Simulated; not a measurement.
# Timings for ZnGaSiHF: HF and r²SCAN

ZnGaSiHF (SMILES [F][GaH][Si][Zn]) has 5 atoms, and is taken here as neutral and with spin multiplicity 2. A run at the r²SCAN-D4/def2-SVP level (100 basis functions) needed 8.1 s, on 2 threads of an Arm Neoverse V2.

Neighbour distances: Ga–Si 2.47 Å, Zn–Si 2.45 Å, Ga–F 1.93 Å, Ga–H 1.67 Å. Single points, computed with an electronic-structure code. Settings: unrestricted. Each one ran with 2 threads of an Arm Neoverse V2.
- r²SCAN-D4 (def2-SVP, 100 functions; no search from other starts): 8.1 s; energy −4093.39714 hartree
- HF (STO-3G, 51 functions): 46 s; energy −4042.63399 hartree

No cost ratio is given, since the runs differ in settings. ⟨S²⟩ of the unrestricted determinant reaches 2.90, against 0.75 for a pure spin state.

The r²SCAN-D4/def2-SVP run was launched with `dft run input.yaml --threads 2 --pin off --max-ram 4350MiB --events-out events.jsonl --progress --plain --runs-dir runs`.

Times are wall-clock times, each measured once on a shared host, where other jobs can slow it. The times of the program are those of a development build of December 2026. Unless noted, its times include a search for a lower state from other starts. Results belong to these settings; their convergence is not shown here.
